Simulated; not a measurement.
# Timings for BSiOF2: HF and r²SCAN

BSiOF2 (SMILES F[B-]1(F)O[Si]1) has 5 atoms, and is taken here with a charge of −1 and with spin multiplicity 3, which need not be its ground state. A run at the r²SCAN-D4/def2-SVPD level (113 basis functions) took 2.6 s, on 2 threads of an Arm Neoverse V2.

Neighbour distances: Si–O 1.93 Å, B–Si 2.10 Å, B–F 1.40 Å, B–O 1.32 Å. Single points, run with an electronic-structure code. Settings: unrestricted. Each one ran with 2 threads of an Arm Neoverse V2.

| Method | Basis | Energy (hartree) | Wall time | Notes |
| --- | --- | --- | --- | --- |
| r²SCAN-D4 | def2-SVPD (113 functions) | −588.94546 | 2.6 s | no search from other starts |
| HF | STO-3G (29 functions) | −579.80747 | 0.12 s |  |

No cost ratio is given, since the runs differ in settings.

The r²SCAN-D4/def2-SVPD run was launched with `dft run input.yaml --threads 2 --pin off --max-ram 4350MiB --events-out events.jsonl --progress --plain --runs-dir runs`.

Times are wall-clock times, each measured once on a host shared with other jobs, which makes it rough. The program was a development build of December 2026, and later builds may differ in speed. Unless noted, its times include a search for a lower state from other starts. The results hold for the settings shown, and need not be converged.
